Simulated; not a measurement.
# How long does CCSD(T) take for C2H4B?

C2H4B has 7 atoms, and is taken here as neutral and with spin multiplicity 2. A run at the CCSD(T)/def2-TZVPP level (149 basis functions) took 31 s, on 2 threads of an Arm Neoverse V2. Every run below took under a minute.

Neighbour distances: C–C 1.27 Å, B–C 1.64 Å, C–H 1.08 Å, B–H 1.20 to 1.21 Å. Single points, run with an electronic-structure code. Settings: def2-TZVPP (149 functions); unrestricted. Each run used 2 threads of an Arm Neoverse V2.
- PBE-D4: 1.6 s; energy −103.21947 hartree
- r²SCAN-D4: 3.1 s; energy −103.30114 hartree
- B3LYP-D4: 1.8 s; energy −103.38201 hartree
- PBE0-D4: 1.9 s; energy −103.23248 hartree
- ωB97M-V: 6.0 s; energy −103.30802 hartree
- CCSD(T) (3 frozen orbitals): 31 s; energy −103.11232 hartree, correlation energy −0.46738 hartree

No ratio to PBE-D4 is drawn for the higher levels, because of different settings or searches for a lower state.

The CCSD(T) run was launched with `dft run in.yaml --threads 2 --pin off --events-out ev --progress --plain --max-ram 4352MiB`.

Times are wall-clock times, each measured once on a shared host, where other jobs can slow it. The program was a development build of December 2026, and later builds may differ in speed. Unless noted, its times include a search for a lower state from other starts. Results belong to these settings; their convergence is not shown here.
